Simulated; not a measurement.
# What r²SCAN and PBE0 cost for InSiH2S

InSiH2S (SMILES [SiH2]=[S+][In]) has 5 atoms, and is taken here with a charge of +1 and with spin multiplicity 3, which need not be its ground state. A run at the PBE0/def2-TZVPD level (163 basis functions) finished in 45 s, on 1 thread of an Intel Xeon Platinum 8259CL (Cascade Lake).

Neighbour distances: In–S 2.90 Å, Si–S 1.99 Å, Si–H 1.48 Å. Single point, computed with an electronic-structure code. Settings: def2-TZVPD (163 functions); unrestricted; core potential. PBE0 took 45 s on 1 thread of an Intel Xeon Platinum 8259CL (Cascade Lake). Result: energy −878.47258 hartree.

Another geometry was used too. Neighbour distances: In–S 2.77 Å, Si–S 2.01 Å, Si–H 1.45 Å. Single point, computed with an electronic-structure code. Settings: def2-SVP (72 functions); unrestricted; no search from other starts; core potential. r²SCAN-D4 took 4.2 s on 1 thread of an Intel Xeon Platinum 8259CL (Cascade Lake). Result: energy −878.51098 hartree.

The PBE0/def2-TZVPD run was launched with `dft run input.yaml --threads 1 --pin off --max-ram 2610MiB --events-out events.jsonl --progress --plain --runs-dir runs`.

Each time is the wall time of a single run on a host shared with other jobs, which makes it rough. The program was a development build of December 2026, and later builds may differ in speed. Unless noted, its times include a search for a lower state from other starts. The results hold for the settings shown, and need not be converged.
